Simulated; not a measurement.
# How long does CCSD(T) take for CH7AlO4?

CH7AlO4 has 13 atoms, and is taken here as neutral and with spin multiplicity 1. A run at the CCSD(T)/def2-TZVPP level (295 basis functions) took 3.4 min, on 8 threads of an Arm Neoverse V2. Every run below took under five minutes.

Neighbour distances: Al–O 1.71 to 1.96 Å, C–O 1.39 Å, O–H 0.95 to 0.97 Å, C–H 1.10 Å. The geometry need not be a minimum. Single points, run with an electronic-structure code. Each run used 8 threads of an Arm Neoverse V2.

| Method | Basis | Energy (hartree) | Correlation energy (hartree) | HOMO–LUMO gap (eV) | Wall time | Notes |
| --- | --- | --- | --- | --- | --- | --- |
| LDA | def2-TZVPP (295 functions) | −582.40832 | – | – | 0.80 s |  |
| PBE-D4 | def2-TZVPP (295 functions) | −585.49268 | – | – | 1.2 s |  |
| B97M-V | def2-TZVPP (295 functions) | −585.85032 | – | – | 5.5 s |  |
| r²SCAN-D4 | def2-TZVPP (295 functions) | −585.81075 | – | – | 2.5 s |  |
| HF | STO-3G (41 functions) | −575.97600 | – | – | 0.10 s |  |
| B3LYP-D4 | def2-TZVPP (295 functions) | −586.04831 | – | – | 1.6 s |  |
| PBE0-D4 | def2-TZVPP (295 functions) | −585.52263 | – | 7.49 | 1.8 s |  |
| ωB97M-V | def2-TZVPP (295 functions) | −585.87642 | – | – | 4.9 s |  |
| B2PLYP | def2-TZVPP (295 functions) | −585.66376 | – | – | 3.3 s | 10 frozen orbitals |
| MP2 | def2-QZVPP (565 functions) | −585.03635 | −1.33369 | – | 15 s | 10 frozen orbitals |
| RPA@PBE | def2-TZVPP (295 functions) | −585.52546 | −1.91585 | – | 4.7 s | 10 frozen orbitals |
| CCSD(T) | def2-TZVPP (295 functions) | −584.98103 | −1.30316 | – | 3.4 min | 10 frozen orbitals |

With matching settings and hardware, B2PLYP/def2-TZVPP took about 2.8 times as long as PBE-D4/def2-TZVPP, RPA@PBE/def2-TZVPP about 3.9 times and CCSD(T)/def2-TZVPP about 170 times. No ratio to PBE-D4/def2-TZVPP is drawn for MP2/def2-QZVPP, since the runs differ in settings.

The CCSD(T)/def2-TZVPP run was launched with `dft run in.yaml --threads 8 --pin off --events-out ev --progress --plain --max-ram 19148MiB`.

Each time is the wall time of a single run on a host shared with other jobs, which makes it rough. The program was a development build of December 2026, and later builds may differ in speed. Unless noted, its times include a search for a lower state from other starts. Results belong to these settings; their convergence is not shown here.
